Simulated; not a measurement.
# CH3OSbSi: results and run times by method

CH3OSbSi has 7 atoms, and is taken here as neutral and with spin multiplicity 1. A run at the r²SCAN-D4/def2-SVP level (87 basis functions) finished in 4.5 s, on 1 thread of an Arm Neoverse V1. Every run below took under ten seconds.

Neighbour distances include: C–Sb 2.22 Å, Si–O 1.51 Å, Si–C 1.88 Å, Si–H 1.46 Å. Single points, run with an electronic-structure code. Each one ran with 1 thread of an Arm Neoverse V1.

| Method | Basis | Energy (hartree) | Wall time | Notes |
| --- | --- | --- | --- | --- |
| r²SCAN-D4 | def2-SVP (87 functions) | −644.62418 | 4.5 s | no search from other starts; core potential |
| HF | STO-3G (49 functions) | −6649.81389 | 1.5 s |  |

No ratio is drawn from the two times, since the runs differ in settings.

The r²SCAN-D4/def2-SVP run was launched with `dft run input.yaml --threads 1 --pin off --max-ram 2610MiB --events-out events.jsonl --progress --plain --runs-dir runs`.

Times are wall-clock times, each measured once on a shared host, where other jobs can slow it. The times of the program are those of a development build of December 2026. Unless noted, its times include a search for a lower state from other starts. The results hold for the settings shown, and need not be converged.
